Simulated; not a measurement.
# Timings for Li8Cl8: PBE and PBE0

Li8Cl8 has 16 atoms, and is taken here as neutral and with spin multiplicity 3, which need not be its ground state. A run at the PBE0-D4/def2-TZVP level (408 basis functions) finished in 2.6 min, on 4 threads of an Arm Neoverse V2.

Neighbour distances: Li–Cl 2.30 to 2.47 Å, Li–Li 2.84 to 3.12 Å. Single points, run with an electronic-structure code. Settings: def2-TZVP (408 functions); unrestricted; no search from other starts. Each run used 4 threads of an Arm Neoverse V2.
- PBE-D4 (started from an earlier run): 94 s; energy −3741.04144 hartree
- PBE0-D4: 2.6 min; energy −3741.35088 hartree

No cost ratio is given, since the runs differ in settings.

The PBE0-D4 run was launched with `dft run in.yaml --threads 4 --pin off --events-out ev --progress --plain --max-ram 6963MiB`.

Times are wall-clock times, each measured once on a host shared with other jobs, which makes it rough. The times of the program are those of a development build of December 2026. The results hold for the settings shown, and need not be converged.
